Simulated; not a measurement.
# How long does PBE0 take for C10H15F3Ti?

C10H15F3Ti has 29 atoms, and is taken here with a charge of −1 and with spin multiplicity 2. A run at the PBE0-D4/def2-SVP level (288 basis functions) finished in 93 s, on 4 threads of an Arm Neoverse V1.

Neighbour distances: Ti–F 1.78 to 1.79 Å, Ti–C 2.35 to 2.38 Å, C–C 1.43 to 1.50 Å, C–H 1.11 Å. Single points, computed with an electronic-structure code. Settings: def2-SVP (288 functions); unrestricted; no search from other starts. Hardware for each run: 4 threads of an Arm Neoverse V1.

| Method | Energy (hartree) | Wall time | Notes |
| --- | --- | --- | --- |
| PBE-D4 | −1537.75779 | 67 s | started from an earlier run |
| PBE0-D4 | −1537.83421 | 93 s |  |

No ratio is drawn from the two times, since the runs differ in settings. The highest filled level lies above zero in at least one run, where the extra charge is then held only by the finite basis.

The PBE0-D4 run was launched with `dft run in.yaml --threads 4 --pin off --events-out ev --progress --plain --max-ram 6963MiB`.

Times are wall-clock times, each measured once on a host shared with other jobs, which makes it rough. The program was a development build of December 2026, and later builds may differ in speed. Results belong to these settings; their convergence is not shown here.
